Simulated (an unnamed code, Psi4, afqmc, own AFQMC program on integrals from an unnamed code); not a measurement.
# What PBE cost for ZnNH2

ZnNH2 has 4 atoms, and is taken here as neutral and with spin multiplicity 2.

Neighbour distances: Zn–N 1.90 Å, N–H 1.03 Å. Single points, run with the unnamed code. Settings: unrestricted.

| Method | Basis | Energy (hartree) | Correlation energy (hartree) | Wall time | Hardware | Notes |
| --- | --- | --- | --- | --- | --- | --- |
| PBE | def2-TZVP (91 functions) | −1835.00527 | – | 1.5 s | 1 thread, AMD EPYC 7R13 (Zen 3) |  |
| r²SCAN | def2-TZVP (91 functions) | −1835.29228 | – | 3.5 s | 1 thread, AMD EPYC 7R13 (Zen 3) |  |
| B3LYP | def2-TZVP (91 functions) | −1835.39294 | – | 2.0 s | 1 thread, AMD EPYC 7R13 (Zen 3) |  |
| PBE0 | def2-TZVP (91 functions) | −1835.02327 | – | 1.8 s | 1 thread, AMD EPYC 7R13 (Zen 3) |  |
| ωB97M-V | def2-TZVP (91 functions) | −1835.21270 | – | 8.0 s | 1 thread, AMD EPYC 7R13 (Zen 3) |  |
| B2PLYP | def2-TZVP (91 functions) | −1834.98811 | – | 3.9 s | 1 thread, AMD EPYC 7R13 (Zen 3) | 10 frozen orbitals |
| CCSD(T) | def2-TZVPP (123 functions) | −1834.10817 | −0.69445 | 9.0 s | 1 × NVIDIA H100 + 1 thread, AMD EPYC 7R13 (Zen 3) | 10 frozen orbitals |
| CCSD(T) | def2-QZVPP (217 functions) | −1834.20177 | −0.74315 | 15 s | 1 × NVIDIA H100 + 1 thread, AMD EPYC 7R13 (Zen 3) | 10 frozen orbitals |

No ratio to PBE/def2-TZVP is drawn for the higher levels, because of different hardware or settings or searches for a lower state.

The geometry is the same as above. Single point, run with afqmc (an in-house AFQMC program). Settings: def2-TZVP (91 functions); unrestricted; 19 correlated electrons; integrals made beforehand; AFQMC/CISD (phaseless, with the CISD trial state; statistical error 0.19 millihartree). Result: energy −1834.02243 hartree.

Another geometry was used too. Neighbour distances: Zn–N 1.89 Å, N–H 1.02 Å. Single points, run with Psi4 1.11. Settings: unrestricted.

| Method | Basis | Energy (hartree) | Correlation energy (hartree) | Dipole (D) | Notes |
| --- | --- | --- | --- | --- | --- |
| BP86 | cc-pVTZ (126 functions) | −1835.64809 | – | 0.97 |  |
| B3LYP | 6-31G* (52 functions) | −1835.01769 | – | 1.11 | also forces |
| PBE0-2 | aug-cc-pV(D+d)Z (100 functions) | −1834.61012 | – | – | 10 frozen orbitals; Cholesky decomposition; density fitting for correlation |
| MP2 | cc-pVDZ (67 functions) | −1834.22991 | −0.79854 | – | 6 frozen orbitals |

No ratio to BP86/cc-pVTZ is drawn for B3LYP/6-31G*, PBE0-2/aug-cc-pV(D+d)Z or MP2/cc-pVDZ, since the runs differ in hardware or settings.

Neighbour distances at the start: Zn–N 1.80 Å, N–H 1.00 to 1.04 Å. Geometry optimisation, computed with the unnamed code. Settings: def2-SVP (55 functions); unrestricted. PBE0 took 35 s on one NVIDIA H100 GPU and 1 thread of an AMD EPYC 7R13 (Zen 3). Result: energy −1834.69099 hartree, dipole 1.51 D.

The AFQMC/CISD/def2-TZVP run was launched with `afqmc ham --method phaseless --trial cisd --walkers 2800 --populations 20 --least-time 60 --time-step 0.005 --steps-per-block 50 --equilibration-blocks 40 --max-blocks 4000 --target-error 0.00026 --factor-cut 1e-05 --start spin_pure --seed 7891 --release-times 0.24,0.51,0.99,1.5 --release-step 0.03 --release-every 4 --taylor-order 6`.

Times are wall-clock times, each measured once on a shared host, where other jobs can slow it. Other jobs may have used the GPU too. The times of the unnamed code are those of a development build of December 2026. Unless noted, its times include a search for a lower state from other starts. The results hold for the settings shown, and need not be converged.
